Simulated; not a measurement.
# How long does r²SCAN take for C2H10Si3?

C2H10Si3 (SMILES [SiH3]C1([SiH3])C[SiH2]1) has 15 atoms, and is taken here as neutral and with spin multiplicity 1. A run at the r²SCAN-D4/def2-SVP level (132 basis functions) took 6.0 s, on 2 threads of an Arm Neoverse N1. Every run below took under ten seconds.

Neighbour distances: Si–C 1.87 to 1.90 Å, C–C 1.55 Å, Si–H 1.45 to 1.47 Å, C–H 1.08 Å. Single points, computed with an electronic-structure code. Hardware for each run: 2 threads of an Arm Neoverse N1.

| Method | Basis | Energy (hartree) | Wall time | Notes |
| --- | --- | --- | --- | --- |
| r²SCAN-D4 | def2-SVP (132 functions) | −950.19868 | 6.0 s | no search from other starts |
| HF | STO-3G (47 functions) | −937.40936 | 0.42 s |  |

No cost ratio is given, since the runs differ in settings.

The r²SCAN-D4/def2-SVP run was launched with `dft run input.yaml --threads 2 --pin off --max-ram 4350MiB --events-out events.jsonl --progress --plain --runs-dir runs`.

Times are wall-clock times, each measured once on a host shared with other jobs, which makes it rough. The program was a development build of December 2026, and later builds may differ in speed. Unless noted, its times include a search for a lower state from other starts. Results belong to these settings; their convergence is not shown here.
